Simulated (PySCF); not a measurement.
# The cost of calculations on C5H9F3O2Si

C5H9F3O2Si (SMILES C[Si](C)(C)OC(=O)C(F)(F)F) has 20 atoms, and is taken here as neutral and with spin multiplicity 1. An NMR calculation at the PBE0/pcSseg-1 level (239 basis functions) finished in 81 s in PySCF, on 1 thread of an Arm Neoverse N1. Every run below took under five minutes.

Neighbour distances include: Si–O 1.75 Å, Si–C 1.86 Å, C–F 1.32 to 1.33 Å, C–O 1.20 to 1.31 Å. NMR calculations, run with PySCF 2.14.0 (with in-house routines). Settings: pcSseg-1 (239 functions); density fitting; continuum solvent, chloroform. Each one ran with 1 thread of an Arm Neoverse N1.

| Method | Mean C shielding (ppm) | Mean H shielding (ppm) | HOMO–LUMO gap (eV) | Wall time |
| --- | --- | --- | --- | --- |
| PBE0 | 128.6 | 30.81 | 7.91 | 81 s |
| WP04 | 115.8 | 31.10 | 6.61 | 82 s |
| ωB97X-D | 128.4 | 30.93 | 11.69 | 1.8 min |

Each time is the wall time of a single run on a shared host, where other jobs can slow it. Results belong to these settings; their convergence is not shown here.
